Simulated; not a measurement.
# C4H9ClOSi at 2 levels of theory: results, times and hardware

C4H9ClOSi (SMILES ClC1CC[SiH2]OC1) has 16 atoms, and is taken here as neutral and with spin multiplicity 1. A run at the r²SCAN-D4/def2-SVP level (151 basis functions) took 2.6 s, on 4 threads of an Arm Neoverse V2. Every run below took under ten seconds.

Neighbour distances include: C–Cl 1.79 Å, Si–O 1.63 Å, Si–C 1.90 Å, C–O 1.39 Å. Single points, computed with an electronic-structure code. Hardware for each run: 4 threads of an Arm Neoverse V2.
- r²SCAN-D4 (def2-SVP, 151 functions; no search from other starts): 2.6 s; energy −982.19951 hartree
- HF (STO-3G, 52 functions): 0.20 s; energy −968.95212 hartree

No ratio is drawn from the two times, since the runs differ in settings.

The r²SCAN-D4/def2-SVP run was launched with `dft run input.yaml --threads 4 --pin off --max-ram 7830MiB --events-out events.jsonl --progress --plain --runs-dir runs`.

Times are wall-clock times, each measured once on a shared host, where other jobs can slow it. The program was a development build of December 2026, and later builds may differ in speed. Unless noted, its times include a search for a lower state from other starts. The results hold for the settings shown, and need not be converged.
